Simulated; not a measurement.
The cost of calculations on Si2H4O

Si2H4O has 7 atoms, and is taken here as neutral and with spin multiplicity 1. A run at the CCSD(T)/def2-TZVPP level (171 basis functions) took 27 s, on 2 threads of an Arm Neoverse V1. Every run below took under a minute.

Neighbour distances: Si–Si 2.65 Å, Si–O 1.85 to 1.87 Å, Si–H 1.52 to 1.71 Å, O–H 0.96 Å. Single points, run with an electronic-structure code. Settings: def2-TZVPP (171 functions). Each one ran with 2 threads of an Arm Neoverse V1.

Method     Energy (hartree)  Correlation energy (hartree)  HOMO–LUMO gap (eV)  Wall time  Notes
PBE-D4     −656.24509        –                             –                   1.9 s
r²SCAN-D4  −656.52391        –                             –                   4.2 s
B3LYP-D4   −656.67426        –                             –                   2.8 s
PBE0-D4    −656.29540        –                             4.94                2.5 s
ωB97M-V    −656.55299        –                             –                   9.0 s
CCSD(T)    −655.59491        −0.54175                      –                   27 s       11 frozen orbitals

At the same numerical settings on the same kind of machine, r²SCAN-D4 took about 2.2 times as long as PBE-D4, ωB97M-V about 4.8 times and CCSD(T) about 14 times.

The CCSD(T) run was launched with:
    dft run in.yaml --threads 2 --pin off --events-out ev --progress --plain --max-ram 4352MiB

Times are wall-clock times, each measured once on a shared host, where other jobs can slow it. The program was a development build of December 2026, and later builds may differ in speed. Unless noted, its times include a search for a lower state from other starts. Results belong to these settings; their convergence is not shown here.
